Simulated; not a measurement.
# Al4O4Cl4: results and run times by method

Al4O4Cl4 has 12 atoms, and is taken here with a charge of −1 and with spin multiplicity 2. A run at the PBE0-D4/def2-TZVP level (420 basis functions) finished in 48 s, on 4 threads of an Arm Neoverse V1. Every run below took under a minute.

Neighbour distances: Al–Cl 2.08 Å, Al–Al 2.65 Å, Al–O 1.87 Å. Single points, run with an electronic-structure code. Settings: def2-TZVP (420 functions); unrestricted; no search from other starts. Each one ran with 4 threads of an Arm Neoverse V1.

| Method | Energy (hartree) | Wall time | Notes |
| --- | --- | --- | --- |
| BLYP-D4 | −3112.52286 | 25 s | started from an earlier run |
| PBE-D4 | −3110.93298 | 26 s | started from an earlier run |
| PBE0-D4 | −3111.15810 | 48 s |  |

No ratio to PBE-D4 is drawn for PBE0-D4, since the runs differ in settings. The highest filled level lies above zero in at least one run, where the extra charge is then held only by the finite basis.

The PBE0-D4 run was launched with `dft run in.yaml --threads 4 --pin off --events-out ev --progress --plain --max-ram 6963MiB`.

Each time is the wall time of a single run on a shared host, where other jobs can slow it. The program was a development build of December 2026, and later builds may differ in speed. The results hold for the settings shown, and need not be converged.
